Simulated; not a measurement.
# SnGeH5Cl at 2 levels of theory: results, times and hardware

SnGeH5Cl (SMILES [Cl][GeH2][SnH3]) has 8 atoms, and is taken here as neutral and with spin multiplicity 3, which need not be its ground state. A run at the r²SCANh/def2-TZVPP level (210 basis functions) took 23 s, on 4 threads of an Arm Neoverse V2. Every run below took under a minute.

Neighbour distances: Sn–Ge 2.50 Å, Ge–Cl 2.08 Å, Sn–H 1.63 to 1.64 Å, Ge–H 1.48 Å. The geometry need not be a minimum. Single point with forces, run with an electronic-structure code. Settings: def2-TZVPP (210 functions); restricted open-shell; core potential. r²SCANh took 23 s on 4 threads of an Arm Neoverse V2. Result: energy −2754.35463 hartree, dipole 1.46 D.

Another geometry was used too. Neighbour distances: Sn–Ge 2.67 Å, Ge–Cl 2.56 Å, Sn–H 1.75 to 2.09 Å, Ge–H 1.25 to 1.39 Å. The geometry need not be a minimum. Single point, computed with an electronic-structure code. Settings: x2c-TZVPPall (220 functions); unrestricted. revPBE-D3(BJ) took 11 s on 4 threads of an Arm Neoverse V2. Result: energy −8739.37600 hartree.

The r²SCANh/def2-TZVPP run was launched with `dft run in.yaml --threads 4 --pin off --events-out ev --progress --plain --max-ram 10444MiB`.

Each time is the wall time of a single run on a host shared with other jobs, which makes it rough. The times of the program are those of a development build of December 2026. Unless noted, its times include a search for a lower state from other starts. Results belong to these settings; their convergence is not shown here.
